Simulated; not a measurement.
# What PBE and PBE0 cost for C12H8I

C12H8I (SMILES c1ccc2c(c1)[I+]c1ccccc1-2) has 21 atoms, and is taken here with a charge of +1 and with spin multiplicity 3, which need not be its ground state. A run at the PBE0-D4/def2-SVP level (234 basis functions) finished in 35 s, on 4 threads of an Arm Neoverse V1. Every run below took under a minute.

Neighbour distances: C–I 2.14 Å, C–C 1.39 to 1.46 Å, C–H 1.10 Å. Single points, computed with an electronic-structure code. Settings: def2-SVP (234 functions); unrestricted; no search from other starts; core potential. Hardware for each run: 4 threads of an Arm Neoverse V1.
- PBE-D4 (started from an earlier run): 25 s; energy −758.51109 hartree
- PBE0-D4: 35 s; energy −758.56295 hartree

No ratio is drawn from the two times, since the runs differ in settings.

The PBE0-D4 run was launched with `dft run in.yaml --threads 4 --pin off --events-out ev --progress --plain --max-ram 6963MiB`.

Each time is the wall time of a single run on a shared host, where other jobs can slow it. The times of the program are those of a development build of December 2026. The results hold for the settings shown, and need not be converged.
